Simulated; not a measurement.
# C2H4FNa at 2 levels of theory: results, times and hardware

C2H4FNa has 8 atoms, and is taken here as neutral and with spin multiplicity 1. A run at the r²SCAN-D4/def2-SVP level (77 basis functions) needed 2.3 s, on 1 thread of an Arm Neoverse V1. Every run below took under ten seconds.

Neighbour distances: Na–F 1.76 Å, Na–C 2.89 Å, C–C 1.20 Å, C–H 1.05 to 1.06 Å. No bond of normal length joins C2H2FNa, H and H, which come within 0.80 Å. Single points, computed with an electronic-structure code. Hardware for each run: 1 thread of an Arm Neoverse V1.
- r²SCAN-D4 (def2-SVP, 77 functions; no search from other starts): 2.3 s; energy −340.34486 hartree
- HF (STO-3G, 28 functions): 0.14 s; energy −334.80298 hartree

No ratio is drawn from the two times, since the runs differ in settings.

The r²SCAN-D4/def2-SVP run was launched with `dft run input.yaml --threads 1 --pin off --max-ram 2610MiB --events-out events.jsonl --progress --plain --runs-dir runs`.

Times are wall-clock times, each measured once on a host shared with other jobs, which makes it rough. The program was a development build of December 2026, and later builds may differ in speed. Unless noted, its times include a search for a lower state from other starts. The results hold for the settings shown, and need not be converged.
